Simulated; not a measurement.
How long does PBE0 take for Cu2?

Cu2 has 2 atoms, and is taken here with a charge of −1 and with spin multiplicity 2. A run at the PBE0-D4/def2-SVPD level (68 basis functions) finished in 1.3 s, on 4 threads of an Intel Xeon at 2.7 GHz. Every run below took under a minute.

Neighbour distances: Cu–Cu 2.41 Å. Single points, computed with an electronic-structure code. Settings: unrestricted. Each one ran with 4 threads of an Intel Xeon at 2.7 GHz.

Method     Basis                     Energy (hartree)  Wall time  Notes
LDA        def2-TZVPPD               −3275.56445       9.5 s
PBE-D4     def2-TZVPPD               −3280.60191       14 s
r²SCAN-D4  def2-TZVPPD               −3281.04603       17 s
B3LYP-D4   def2-TZVPPD               −3281.18418       2.6 s
PBE0-D4    def2-SVPD (68 functions)  −3280.07583       1.3 s
ωB97M-V    def2-TZVPPD               −3280.87948       8.5 s
B2PLYP     def2-TZVPPD               −3280.51281       4.4 s      18 frozen orbitals

No ratio to PBE-D4/def2-TZVPPD is drawn for the higher levels, because of different settings or searches for a lower state.

The PBE0-D4/def2-SVPD run was launched with:
    dft run input.yaml --threads 4 --pin off --max-ram 10240MiB --backend cpu --events-out ev --progress --plain --runs-dir out

Times are wall-clock times, each measured once on a shared host, where other jobs can slow it. The times of the program are those of a development build of December 2026. Unless noted, its times include a search for a lower state from other starts. Results belong to these settings; their convergence is not shown here.
